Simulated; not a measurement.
What PBE and HSE06 cost for Al16BN15H

The system is a supercell of composition Al16BN15H. A run at the HSE06 level (33 atoms, 1×1×1 shifted k mesh) took 27 s, on 8 threads of an Intel Xeon Platinum 8488C (Sapphire Rapids), building on an earlier run. Every run below took under a minute.

Cell: 33 atoms, edges of 6.260, 6.260 and 10.035 Å, angles of 90°, 90° and 120°, 10.32 Å³ per atom. Single points with forces, run with an electronic-structure code. Settings: a 1×1×1 shifted k mesh; spin-polarised; total moment held. Hardware for each run: 8 threads of an Intel Xeon Platinum 8488C (Sapphire Rapids).

Method  Basis                         Gap (eV)  Largest force (eV/Å)  Net moment (μB)  Wall time  Notes
LDA     PAW (an earlier set), 420 eV  0.43      0.120                 1.00             3.4 s
PBE     PAW (an earlier set), 550 eV  0.67      0.011                 1.00             4.2 s
r²SCAN  PAW (an earlier set), 500 eV  1.20      0.271                 1.00             7.6 s
HSE06   PAW (an earlier set), 420 eV  1.86      0.195                 1.00             27 s       started from an earlier run; also populations, field gradients and analysis of states

No ratio to PBE is drawn for r²SCAN or HSE06, since the runs differ in settings. From LDA to HSE06 the gap goes from 0.43 to 1.86 eV. At one k point in this cell, the results of HSE06 may be off.

The HSE06 run was launched with:
    dft run input.yaml --threads 8 --pin off --max-ram 19783MiB --backend cpu --events-out ev --progress --plain --runs-dir out

Each time is the wall time of a single run on a shared host, where other jobs can slow it. The times of the program are those of a development build of December 2026. With spin, its times can include a search for a lower state. Gaps lie between the cell's highest filled and lowest empty level on the k mesh. The 1×1×1 mesh is coarse, and a denser one would cost more. The results hold for the settings shown, and need not be converged.
